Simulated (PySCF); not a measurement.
# C6H8 at 2 levels of theory: results, times and hardware

C6H8 (SMILES C=C=CCC=C) has 14 atoms, and is taken here as neutral and with spin multiplicity 1. A TDDFT calculation at the PBE0/def2-SVPD level (184 basis functions) finished in 17 s in PySCF, on 1 thread of an Intel Xeon Platinum 8488C (Sapphire Rapids). Every run below took under a minute.

Neighbour distances: C–C 1.29 to 1.51 Å, C–H 1.08 to 1.09 Å. TDDFT calculations with polarisability, computed with PySCF 2.14.0 (with in-house routines). Settings: density fitting. Each one ran with 1 thread of an Intel Xeon Platinum 8488C (Sapphire Rapids).

| Method | Basis | Lowest singlet excitation (eV) | HOMO–LUMO gap (eV) | Wall time | Notes |
| --- | --- | --- | --- | --- | --- |
| LC-ωPBE | def2-TZVP (234 functions) | 6.05 | 12.18 | 26 s | 6 singlets and 2 triplets; continuum solvent, acetonitrile |
| PBE0 | def2-SVPD (184 functions) | 5.76 | 7.18 | 17 s | 6 singlets and 2 triplets |

No ratio is drawn from the two times, since the runs differ in settings.

Each time is the wall time of a single run on a shared host, where other jobs can slow it. The results hold for the settings shown, and need not be converged.
